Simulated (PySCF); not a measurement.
# The cost of calculations on C6H9FS

C6H9FS (SMILES C=CC(F)CC(C)=S) has 17 atoms, and is taken here as neutral and with spin multiplicity 1. An NMR calculation at the PBE0/pcSseg-1 level (188 basis functions) needed 30 s in PySCF, on 1 thread of an Arm Neoverse V2.

Neighbour distances: C–S 1.62 Å, C–F 1.38 Å, C–C 1.32 to 1.55 Å, C–H 1.08 to 1.10 Å. NMR calculations, computed with PySCF 2.14.0 (with in-house routines). Settings: pcSseg-1 (188 functions); density fitting. Hardware for each run: 1 thread of an Arm Neoverse V2.
- HCTH407: 57 s; mean C shielding 64.9 ppm, mean H shielding 27.32 ppm, HOMO–LUMO gap 2.24 eV
- PBE0 (also field gradients and a triplet excitation): 30 s; mean C shielding 63.2 ppm, mean H shielding 27.36 ppm, HOMO–LUMO gap 4.33 eV

No ratio is drawn from the two times, since the runs differ in settings.

Each time is the wall time of a single run on a host shared with other jobs, which makes it rough. Results belong to these settings; their convergence is not shown here.
